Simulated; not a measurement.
CH4Sb: results and run times by method

CH4Sb (SMILES [CH2]=[SbH2+]) has 6 atoms, and is taken here with a charge of +1 and with spin multiplicity 1. A run at the CCSD(T)/def2-TZVPP level (137 basis functions) needed 17 s, on 2 threads of an Arm Neoverse V1. Every run below took under a minute.

Neighbour distances: C–Sb 1.97 Å, Sb–H 1.66 Å, C–H 1.08 Å. Single points, run with an electronic-structure code. Each one ran with 2 threads of an Arm Neoverse V1.

Method     Basis                    Energy (hartree)  Wall time  Notes
r²SCAN-D4  def2-SVP (60 functions)  −280.40232        0.80 s     no search from other starts; core potential
HF         STO-3G (36 functions)    −6290.80579       0.16 s

No cost ratio is given, since the runs differ in settings.

Neighbour distances at the start: C–Sb 1.97 Å, Sb–H 1.66 Å, C–H 1.08 Å. Geometry optimisation, computed with an electronic-structure code. Settings: def2-SVP (60 functions); core potential. PBE0-D4 took 13 s on 1 thread of an AMD EPYC 7R43 (Zen 3). Result: energy −280.29453 hartree.

Another geometry was used too. Neighbour distances: C–Sb 1.96 Å, Sb–H 1.67 Å, C–H 1.09 Å. Single point, run with an electronic-structure code. Settings: def2-TZVPP (137 functions); core potential. CCSD(T) (5 frozen orbitals) took 17 s on 2 threads of an Arm Neoverse V1. Result: energy −279.65743 hartree, correlation energy −0.55098 hartree.

The CCSD(T)/def2-TZVPP run was launched with:
    dft run input.yaml --threads 2 --pin off --max-ram 4350MiB --events-out events.jsonl --progress --plain --runs-dir runs

Times are wall-clock times, each measured once on a host shared with other jobs, which makes it rough. The times of the program are those of a development build of December 2026. Unless noted, its times include a search for a lower state from other starts. Results belong to these settings; their convergence is not shown here.
